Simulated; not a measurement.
# C4H8F2OSi: results and run times by method

C4H8F2OSi (SMILES FCC1CO[SiH2]C1F) has 16 atoms, and is taken here as neutral and with spin multiplicity 1. A run at the r²SCAN-D4/def2-SVP level (156 basis functions) needed 2.1 s, on 4 threads of an Arm Neoverse V2. Every run below took under ten seconds.

Neighbour distances include: Si–O 1.63 Å, Si–C 1.93 Å, C–F 1.37 to 1.39 Å, C–O 1.41 Å. Single points, computed with an electronic-structure code. Each one ran with 4 threads of an Arm Neoverse V2.

| Method | Basis | Energy (hartree) | Wall time | Notes |
| --- | --- | --- | --- | --- |
| r²SCAN-D4 | def2-SVP (156 functions) | −720.98745 | 2.1 s | no search from other starts |
| HF | STO-3G (52 functions) | −709.83734 | 0.20 s |  |

No ratio is drawn from the two times, since the runs differ in settings.

The r²SCAN-D4/def2-SVP run was launched with `dft run input.yaml --threads 4 --pin off --max-ram 7830MiB --events-out events.jsonl --progress --plain --runs-dir runs`.

Times are wall-clock times, each measured once on a shared host, where other jobs can slow it. The times of the program are those of a development build of December 2026. Unless noted, its times include a search for a lower state from other starts. The results hold for the settings shown, and need not be converged.
